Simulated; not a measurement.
# The cost of calculations on C4H10B2

C4H10B2 has 16 atoms, and is taken here as neutral and with spin multiplicity 1. A run at the CCSD(T)/def2-SVP level (134 basis functions) needed 8.7 s, on 2 threads of an Intel Xeon 6975P-C (Granite Rapids). Every run below took under ten seconds.

Neighbour distances include: C–C 1.53 to 1.72 Å, B–C 1.51 to 1.72 Å, B–B 1.81 Å, C–H 1.10 to 1.11 Å. Single points, computed with an electronic-structure code. Each run used 2 threads of an Intel Xeon 6975P-C (Granite Rapids).

| Method | Basis | Energy (hartree) | Correlation energy (hartree) | Wall time | Notes |
| --- | --- | --- | --- | --- | --- |
| MP2 | def2-TZVPP (326 functions) | −207.56480 | −0.91971 | 7.5 s | 6 frozen orbitals |
| CCSD(T) | def2-SVP (134 functions) | −207.28342 | −0.85748 | 8.7 s | 6 frozen orbitals |

No ratio is drawn from the two times, since the runs differ in settings.

The CCSD(T)/def2-SVP run was launched with `dft run input.yaml --threads 2 --pin off --max-ram 5220MiB --events-out events.jsonl --progress --plain --runs-dir runs`.

Times are wall-clock times, each measured once on a shared host, where other jobs can slow it. The program was a development build of December 2026, and later builds may differ in speed. Unless noted, its times include a search for a lower state from other starts. The results hold for the settings shown, and need not be converged.
